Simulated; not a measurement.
# The cost of calculations on C6H6BF

C6H6BF (SMILES C=CC1=CBC=C1F) has 14 atoms, and is taken here as neutral and with spin multiplicity 1. A run at the r²SCAN-D4/def2-SVP level (142 basis functions) needed 6.9 s, on 2 threads of an AMD EPYC (Zen 3).

Neighbour distances include: C–F 1.34 Å, C–C 1.33 to 1.50 Å, B–C 1.56 Å, C–H 1.08 Å. Single points, run with an electronic-structure code. Hardware for each run: 2 threads of an AMD EPYC (Zen 3).

| Method | Basis | Energy (hartree) | HOMO–LUMO gap (eV) | Wall time | Notes |
| --- | --- | --- | --- | --- | --- |
| r²SCAN-D4 | def2-SVP (142 functions) | −356.39706 | 1.82 | 6.9 s | no search from other starts |
| HF | STO-3G (46 functions) | −350.22905 | – | 1.0 s |  |

No ratio is drawn from the two times, since the runs differ in settings.

The r²SCAN-D4/def2-SVP run was launched with `dft run input.yaml --threads 2 --pin off --max-ram 5220MiB --events-out events.jsonl --progress --plain --runs-dir runs`.

Each time is the wall time of a single run on a shared host, where other jobs can slow it. The times of the program are those of a development build of December 2026. Unless noted, its times include a search for a lower state from other starts. The results hold for the settings shown, and need not be converged.
